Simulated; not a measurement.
# Timings for C6H4O2Se: r²SCAN, CCSD(T) and more

C6H4O2Se (SMILES Oc1cc2occc2[se]1) has 13 atoms, and is taken here as neutral and with spin multiplicity 1. A run at the CCSD(T)/def2-SVP level (164 basis functions) took 95 s, on 4 threads of an Arm Neoverse V1. Every run below took under five minutes.

Neighbour distances include: C–Se 1.86 to 1.91 Å, C–O 1.34 to 1.36 Å, C–C 1.37 to 1.43 Å, O–H 0.96 Å. Single points, computed with an electronic-structure code. Each run used 4 threads of an Arm Neoverse V1.

| Method | Basis | Energy (hartree) | Correlation energy (hartree) | Wall time | Notes |
| --- | --- | --- | --- | --- | --- |
| MP2 | def2-TZVPP (352 functions) | −2780.86248 | −1.67690 | 18 s | 17 frozen orbitals |
| CCSD(T) | def2-SVP (164 functions) | −2779.90236 | −1.45364 | 95 s | 17 frozen orbitals |

No cost ratio is given, since the runs differ in settings.

Another geometry was used too. Neighbour distances include: C–Se 1.86 to 1.91 Å, C–O 1.34 to 1.35 Å, C–C 1.36 to 1.42 Å, O–H 0.96 Å. Single point, computed with an electronic-structure code. Settings: def2-SVP (164 functions); no search from other starts. r²SCAN-D4 took 2.9 s on 4 threads of an Arm Neoverse V1. Result: energy −2782.21810 hartree.

The CCSD(T)/def2-SVP run was launched with `dft run input.yaml --threads 4 --pin off --max-ram 7830MiB --events-out events.jsonl --progress --plain --runs-dir runs`.

Each time is the wall time of a single run on a host shared with other jobs, which makes it rough. The times of the program are those of a development build of December 2026. Unless noted, its times include a search for a lower state from other starts. The results hold for the settings shown, and need not be converged.
